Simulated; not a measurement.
Rb5 at 8 levels of theory: results, times and hardware

Rb5 has 5 atoms, and is taken here with a charge of +1 and with spin multiplicity 1. A run at the CCSD(T)/def2-TZVPP level (200 basis functions) finished in 3.1 min, on 4 threads of an Arm Neoverse V1, building on an earlier run. Every run below took under five minutes.

Neighbour distances: Rb–Rb 4.69 to 5.20 Å. Single points, run with an electronic-structure code. Settings: no search from other starts; core potential; started from an earlier run. Each one ran with 4 threads of an Arm Neoverse V1.

Method   Basis                       Energy (hartree)  Correlation energy (hartree)  HOMO–LUMO gap (eV)  Wall time  Notes
BLYP     def2-TZVP (165 functions)   −120.19256        –                             0.37                4.1 s
PBE      def2-TZVP (165 functions)   −120.35620        –                             0.40                4.0 s      also forces
B97M-V   def2-TZVP (165 functions)   −120.45781        –                             0.36                21 s
r²SCAN   def2-TZVP (165 functions)   −120.41606        –                             0.56                7.0 s
PBE0     def2-TZVP (165 functions)   −120.35106        –                             1.14                4.9 s
ωB97M-V  def2-TZVP (165 functions)   −120.05907        –                             2.92                20 s
MP2      def2-TZVP (165 functions)   −119.28884        −0.37971                      –                   2.2 s      no frozen orbitals
CCSD(T)  def2-TZVPP (200 functions)  −119.49355        −0.58441                      –                   3.1 min    no frozen orbitals

No ratio to PBE/def2-TZVP is drawn for the higher levels, since the runs differ in settings.

The CCSD(T)/def2-TZVPP run was launched with:
    dft run in.yaml --threads 4 --pin off --events-out ev --progress --plain --max-ram 4787MiB

Times are wall-clock times, each measured once on a shared host, where other jobs can slow it. The program was a development build of December 2026, and later builds may differ in speed. Results belong to these settings; their convergence is not shown here.
